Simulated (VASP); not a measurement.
# Ba3InBP2: results and run times by method

The system is a crystal of composition Ba3InBP2. A run at the r²SCAN level (7 atoms, 6×6×8 k mesh) finished in 19 min in VASP, with 1 MPI rank on an AMD EPYC (Zen 5).

Cell: 7 atoms, space group P6/mmm, edges of 8.470, 8.470 and 4.183 Å, angles of 90°, 90° and 120°, 37.13 Å³ per atom. Single points with forces and stress, computed with VASP 6.6.1. Settings: a 6×6×8 k mesh; no spin polarisation. Each one ran with 1 MPI rank on an AMD EPYC (Zen 5).
- PBE (plane waves to 500 eV with PAW (B, Ba_sv, In_d, P); also fields on a grid): 4.4 min; no gap, pressure 0.3 GPa
- r²SCAN (plane waves to 550 eV with PAW (B, Ba_sv, In_d, P)): 19 min; no gap, pressure 0.2 GPa

No ratio is drawn from the two times, since the runs differ in settings. The time of r²SCAN includes a first step with PBE, which took 4.9 min.

Each step of the r²SCAN run was launched with `mpirun -np 1 vasp_std > vasp.out`.

Each time is the wall time of a single run on a host shared with other jobs, which makes it rough. The results hold for the settings shown, and need not be converged.
